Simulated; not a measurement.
# How long does r²SCAN take for C2H5ClSi?

C2H5ClSi (SMILES [SiH3]C=CCl) has 9 atoms, and is taken here as neutral and with spin multiplicity 3, which need not be its ground state. A run at the r²SCAN-D4/def2-SVP level (89 basis functions) finished in 5.4 s, on 2 threads of an AMD EPYC (Zen 3).

Neighbour distances include: C–Cl 1.73 Å, Si–C 1.88 Å, C–C 1.32 Å, Si–H 1.46 Å. Single point, run with an electronic-structure code. Settings: def2-SVP (89 functions); unrestricted; no search from other starts. r²SCAN-D4 took 5.4 s on 2 threads of an AMD EPYC (Zen 3). Result: energy −828.33455 hartree.

Another geometry was used too. Neighbour distances include: C–Cl 1.68 Å, Si–C 1.95 Å, C–C 1.32 Å, Si–H 1.43 to 1.52 Å. The geometry need not be a minimum. Single point, computed with an electronic-structure code. Settings: cc-pVDZ (89 functions); unrestricted. B97M-V took 9.5 s on 2 threads of an Arm Neoverse V2. Result: energy −828.53490 hartree.

The r²SCAN-D4/def2-SVP run was launched with `dft run input.yaml --threads 2 --pin off --max-ram 5220MiB --events-out events.jsonl --progress --plain --runs-dir runs`.

Each time is the wall time of a single run on a host shared with other jobs, which makes it rough. The times of the program are those of a development build of December 2026. Unless noted, its times include a search for a lower state from other starts. Results belong to these settings; their convergence is not shown here.
